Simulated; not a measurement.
# HfNH at 12 levels of theory: results, times and hardware

HfNH has 3 atoms, and is taken here as neutral and with spin multiplicity 5, which need not be its ground state. A run at the CCSDT(Q)/def2-TZVPP level (101 basis functions) needed 3.3 min, on one NVIDIA H100 GPU and 2 threads of an AMD EPYC 7R13 (Zen 3). Every run below took under five minutes.

Neighbour distances: Hf–N 2.03 Å, N–H 1.02 Å. Single points, run with an electronic-structure code. Settings: unrestricted; core potential.

| Method | Basis | Energy (hartree) | Correlation energy (hartree) | Wall time | Hardware | Notes |
| --- | --- | --- | --- | --- | --- | --- |
| BLYP | def2-TZVPP (101 functions) | −103.16138 | – | 6.0 s | 1 × NVIDIA H100 + 2 threads, AMD EPYC 7R13 (Zen 3) |  |
| PBE | def2-TZVPP (101 functions) | −103.14923 | – | 15 s | 1 × NVIDIA H100 + 2 threads, AMD EPYC 7R13 (Zen 3) |  |
| r²SCAN | def2-TZVPP (101 functions) | −103.19410 | – | 10 s | 1 × NVIDIA H100 + 2 threads, AMD EPYC 7R13 (Zen 3) |  |
| HF | def2-TZVPP (101 functions) | −102.40990 | – | 15 s | 1 thread, AMD EPYC 7R13 (Zen 3) |  |
| B3LYP | def2-TZVPP (101 functions) | −103.21225 | – | 2.5 s | 1 × NVIDIA H100 + 2 threads, AMD EPYC 7R13 (Zen 3) |  |
| PBE0 | def2-TZVPP (101 functions) | −103.12025 | – | 2.4 s | 1 × NVIDIA H100 + 2 threads, AMD EPYC 7R13 (Zen 3) |  |
| ωB97M-V | def2-TZVPP (101 functions) | −103.08742 | – | 6.5 s | 1 × NVIDIA H100 + 2 threads, AMD EPYC 7R13 (Zen 3) |  |
| B2PLYP | def2-TZVPP (101 functions) | −102.97723 | – | 4.8 s | 1 × NVIDIA H100 + 2 threads, AMD EPYC 7R13 (Zen 3) | 5 frozen orbitals |
| MP2 | def2-mTZVP (58 functions) | −102.54488 | −0.16750 | 19 s | 1 thread, Arm Neoverse N1 | 5 frozen orbitals |
| RPA@PBE | def2-TZVPP (101 functions) | −102.80791 | −0.43117 | 7.0 s | 1 × NVIDIA H100 + 2 threads, AMD EPYC 7R13 (Zen 3) | 5 frozen orbitals |
| CCSD(T) | def2-TZVPP (101 functions) | −102.65397 | −0.24407 | 46 s | 1 × NVIDIA H100 + 2 threads, AMD EPYC 7R13 (Zen 3) | 5 frozen orbitals |
| CCSD(T) | def2-QZVPP (168 functions) | −102.67306 | −0.25895 | 2.5 min | 1 × NVIDIA H100 + 2 threads, AMD EPYC 7R13 (Zen 3) | 5 frozen orbitals |
| CCSDT(Q) | def2-TZVPP (101 functions) | −102.65549 | −0.24558 | 3.3 min | 1 × NVIDIA H100 + 2 threads, AMD EPYC 7R13 (Zen 3) | 5 frozen orbitals |

No ratio to PBE/def2-TZVPP is drawn for the higher levels, because of different hardware or settings or searches for a lower state. CCSDT(Q)/def2-TZVPP lies 1.52 millihartree below CCSD(T)/def2-TZVPP.

The CCSDT(Q)/def2-TZVPP run was launched with `dft run in.yaml --threads 2 --pin off --events-out ev --progress --plain --max-ram 23808MiB --backend cuda --devices 0, --max-vram 18GiB`.

Each time is the wall time of a single run on a host shared with other jobs, which makes it rough. Other jobs may have used the GPU too. The program was a development build of December 2026, and later builds may differ in speed. Unless noted, its times include a search for a lower state from other starts. The results hold for the settings shown, and need not be converged.
